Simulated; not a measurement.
# The cost of calculations on PtO

PtO (SMILES [O]=[Pt]) has 2 atoms, and is taken here as neutral and with spin multiplicity 1. A geometry optimisation at the B2PLYP/def2-TZVPP level (87 basis functions) took 34 s, on 2 threads of an Arm Neoverse N1.

Neighbour distances at the start: Pt–O 1.71 Å. Geometry optimisations, run with an electronic-structure code. Settings: def2-TZVPP (87 functions); core potential. Hardware for each run: 2 threads of an Arm Neoverse N1.
- PBE-D4: 28 s; energy −194.45440 hartree, dipole 2.34 D
- r²SCAN-D4: 43 s; energy −194.48642 hartree, dipole 2.49 D
- B3LYP-D4: 15 s; energy −194.51283 hartree, dipole 2.73 D
- B2PLYP (1 frozen orbital): 34 s; energy −194.29358 hartree

No ratio to PBE-D4 is drawn for r²SCAN-D4, B3LYP-D4 or B2PLYP, because of possibly different numbers of steps.

The B2PLYP run was launched with `dft run input.yaml --threads 2 --pin off --max-ram 5120MiB --backend cpu --events-out ev --progress --plain --runs-dir out`.

Times are wall-clock times, each measured once on a shared host, where other jobs can slow it. The program was a development build of December 2026, and later builds may differ in speed. Unless noted, its times include a search for a lower state from other starts. Results belong to these settings; their convergence is not shown here.
